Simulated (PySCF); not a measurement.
# What TPSS and PBE0 cost for Re2N2

Re2N2 has 4 atoms, and is taken here as neutral and with spin multiplicity 3, which need not be its ground state. A run at the PBE0 level (92 basis functions) needed 6.1 s in PySCF, on 2 threads of an Intel Xeon Platinum 8488C (Sapphire Rapids), building on an earlier run. Every run below took under ten seconds.

Neighbour distances: Re–Re 2.77 Å, Re–N 1.81 Å. Single points with forces, computed with PySCF 2.14.0. Settings: Re def2-SVP with ECP60, N def2-SVP (92 functions); unrestricted; density fitting; started from an earlier run. Each run used 2 threads of an Intel Xeon Platinum 8488C (Sapphire Rapids).
- TPSS: 8.9 s; energy −265.91428 hartree
- CAM-B3LYP: 8.1 s; energy −265.65981 hartree
- PBE0: 6.1 s; energy −265.69863 hartree
- ωB97X: 8.2 s; energy −265.78965 hartree

No ratio to TPSS is drawn for CAM-B3LYP, PBE0 or ωB97X, because of a start from an earlier run.

The PBE0 run was launched with `OMP_NUM_THREADS=2 python run.py`.

Each time is the wall time of a single run on a shared host, where other jobs can slow it. The results hold for the settings shown, and need not be converged.
